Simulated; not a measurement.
# Timings for Zr2Se3S: LDA, HSE06 and more

The system is a crystal of composition Zr2Se3S. A run at the HSE06 level (6 atoms, 8×6×4 k mesh) finished in 23 min, on 4 threads of an Intel Xeon at 2.5 GHz (Skylake/Cascade Lake).

Starting cell: 6 atoms, space group Pm, edges of 3.806, 6.228 and 6.592 Å, angles of 90°, 26.04 Å³ per atom. Relaxations of cell and atoms, computed with an electronic-structure code. Settings: a 6×4×4 k mesh; no spin polarisation.
- LDA (plane waves to 420 eV with PAW): 13 s on 4 threads of an AMD EPYC 9R45 (Zen 5); relaxed volume 22.92 Å³/atom, no gap
- PBEsol (plane waves to 420 eV with PAW): 68 s on 4 threads of an Intel Xeon at 2.5 GHz (Skylake/Cascade Lake); relaxed volume 24.12 Å³/atom, gap 0.16 eV
- r²SCAN+rVV10 (plane waves to 500 eV with PAW): 3.3 min on 4 threads of an Intel Xeon at 2.5 GHz (Skylake/Cascade Lake); relaxed volume 25.19 Å³/atom, gap 0.73 eV

No ratio to LDA is drawn for r²SCAN+rVV10, since the runs differ in hardware and settings.

Another cell: 6 atoms, space group Pm, edges of 3.643, 5.781 and 6.306 Å, angles of 89.9°, 90° and 90°, 22.14 Å³ per atom. Single points with forces, stress and bands on a path, run with an electronic-structure code. Settings: plane waves to 420 eV with PAW; no spin polarisation. Hardware for each run: 4 threads of an Intel Xeon at 2.5 GHz (Skylake/Cascade Lake).
- PBEsol-D3(BJ) (10×6×6 mesh; also DOS and fields on a grid): 84 s; no gap, pressure 0.0 GPa, largest force 0.000 eV/Å
- HSE06 (8×6×4 mesh): 23 min; gap 0.37 eV, pressure 5.8 GPa, largest force 0.207 eV/Å

No ratio is drawn from the two times, since the runs differ in settings.

The HSE06 run was launched with `dft run input.yaml --threads 4 --pin off --max-ram 6144MiB --backend cpu --events-out ev --progress --plain --runs-dir out`.

Times are wall-clock times, each measured once on a host shared with other jobs, which makes it rough. The program was a development build of December 2026, and later builds may differ in speed. Gaps are read on the k mesh, which can miss the band edges. The results hold for the settings shown, and need not be converged.
